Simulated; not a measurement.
# The cost of calculations on SiPSO

SiPSO (SMILES [O-]P=[Si]=S) has 4 atoms, and is taken here with a charge of −1 and with spin multiplicity 1. A run at the r²SCAN-D4/def2-SVPD level (98 basis functions) needed 12 s, on 1 thread of an Intel Xeon at 2.5 GHz (Skylake/Cascade Lake). Every run below took under a minute.

Neighbour distances: Si–S 2.03 Å, Si–P 2.13 Å, P–O 1.50 Å. Single points, computed with an electronic-structure code. Each one ran with 1 thread of an Intel Xeon at 2.5 GHz (Skylake/Cascade Lake).
- r²SCAN-D4 (def2-SVPD, 98 functions; no search from other starts): 12 s; energy −1103.84644 hartree
- HF (STO-3G, 32 functions): 4.0 s; energy −1089.19685 hartree

No cost ratio is given, since the runs differ in settings. A busy host probably lengthened the runs of r²SCAN-D4/def2-SVPD and HF/STO-3G.

The r²SCAN-D4/def2-SVPD run was launched with `dft run input.yaml --threads 1 --pin off --max-ram 2610MiB --events-out events.jsonl --progress --plain --runs-dir runs`.

Times are wall-clock times, each measured once on a host shared with other jobs, which makes it rough. The times of the program are those of a development build of December 2026. Unless noted, its times include a search for a lower state from other starts. The results hold for the settings shown, and need not be converged.
